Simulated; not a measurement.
# Timings for C3H2B: PBE, CCSD(T) and more

C3H2B has 6 atoms, and is taken here with a charge of +1 and with spin multiplicity 1. A run at the CCSD(T)/def2-TZVPP level (152 basis functions) took 43 s, on 2 threads of an Arm Neoverse V1. Every run below took under a minute.

Neighbour distances: C–C 1.30 Å, B–C 1.39 to 1.50 Å, C–H 1.09 Å. Single points, run with an electronic-structure code. Settings: def2-TZVPP (152 functions). Hardware for each run: 2 threads of an Arm Neoverse V1.
- PBE-D4: 2.5 s; energy −139.62265 hartree
- r²SCAN-D4: 4.2 s; energy −139.71798 hartree
- B3LYP-D4: 2.1 s; energy −139.82686 hartree
- PBE0-D4: 1.9 s; energy −139.62127 hartree, HOMO–LUMO gap 2.71 eV
- ωB97M-V: 8.5 s; energy −139.75072 hartree
- CCSD(T) (4 frozen orbitals): 43 s; energy −139.48443 hartree, correlation energy −0.55150 hartree

With matching settings and hardware, r²SCAN-D4 took about 1.7 times as long as PBE-D4, ωB97M-V about 3.4 times and CCSD(T) about 17 times. No ratio to PBE-D4 is drawn for B3LYP-D4 or PBE0-D4, because of possibly different loads on the hosts.

The CCSD(T) run was launched with `dft run in.yaml --threads 2 --pin off --events-out ev --progress --plain --max-ram 4352MiB`.

Each time is the wall time of a single run on a host shared with other jobs, which makes it rough. The times of the program are those of a development build of December 2026. Unless noted, its times include a search for a lower state from other starts. The results hold for the settings shown, and need not be converged.
